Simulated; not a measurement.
# C4H7BN2Si at 2 levels of theory: results, times and hardware

C4H7BN2Si (SMILES Bc1nccc([SiH3])n1) has 15 atoms, and is taken here as neutral and with spin multiplicity 1. A run at the r²SCAN-D4/def2-SVP level (151 basis functions) needed 3.0 s, on 2 threads of an Intel Xeon 6975P-C (Granite Rapids). Every run below took under ten seconds.

Neighbour distances include: Si–C 1.90 Å, C–N 1.32 to 1.34 Å, C–C 1.39 Å, B–C 1.57 Å. Single points, computed with an electronic-structure code. Each run used 2 threads of an Intel Xeon 6975P-C (Granite Rapids).

| Method | Basis | Energy (hartree) | HOMO–LUMO gap (eV) | Wall time | Notes |
| --- | --- | --- | --- | --- | --- |
| r²SCAN-D4 | def2-SVP (151 functions) | −579.92729 | 2.51 | 3.0 s | no search from other starts |
| HF | STO-3G (51 functions) | −571.11444 | – | 0.28 s |  |

No cost ratio is given, since the runs differ in settings.

The r²SCAN-D4/def2-SVP run was launched with `dft run input.yaml --threads 2 --pin off --max-ram 5220MiB --events-out events.jsonl --progress --plain --runs-dir runs`.

Times are wall-clock times, each measured once on a shared host, where other jobs can slow it. The program was a development build of December 2026, and later builds may differ in speed. Unless noted, its times include a search for a lower state from other starts. Results belong to these settings; their convergence is not shown here.
